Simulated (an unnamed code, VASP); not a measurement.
# BaPdO2 at 2 levels of theory: results, times and hardware

The system is a crystal of composition BaPdO2. A relaxation of cell and atoms at the r²SCAN+rVV10 level (8 atoms, 6×6×6 k mesh) finished in 67 min in VASP, with 1 MPI rank on an Intel Xeon.

Starting cell: 8 atoms, space group I4/mcm, edges of 5.483 Å, angles of 111.6°, 111.6° and 105.2°, 15.80 Å³ per atom. Relaxation of cell and atoms, run with VASP 6.6.1. Settings: plane waves to 660 eV with PAW (Ba_sv, O, Pd); a 6×6×6 k mesh; no spin polarisation. r²SCAN+rVV10 took 67 min with 1 MPI rank on an Intel Xeon. Result: relaxed volume 16.29 Å³/atom, no gap.

The time of r²SCAN+rVV10 includes a first relaxation with PBE, which took 17 min.

Starting cell: 8 atoms, space group I4/mcm, edges of 5.685 Å, angles of 104.8°, 104.8° and 119.2°, 17.29 Å³ per atom. Relaxation of cell and atoms, run with the unnamed code. Settings: plane waves to 420 eV with PAW; a 6×6×6 k mesh; no spin polarisation; PBEsol on 2 threads of an AMD EPYC 7R13 (Zen 3). Result: relaxed volume 15.80 Å³/atom, no gap.

Each step of the r²SCAN+rVV10 run was launched with `mpirun -np 1 vasp_std > vasp.out`.

Each time is the wall time of a single run on a host shared with other jobs, which makes it rough. The unnamed code was a development build of December 2026. Results belong to these settings; their convergence is not shown here.
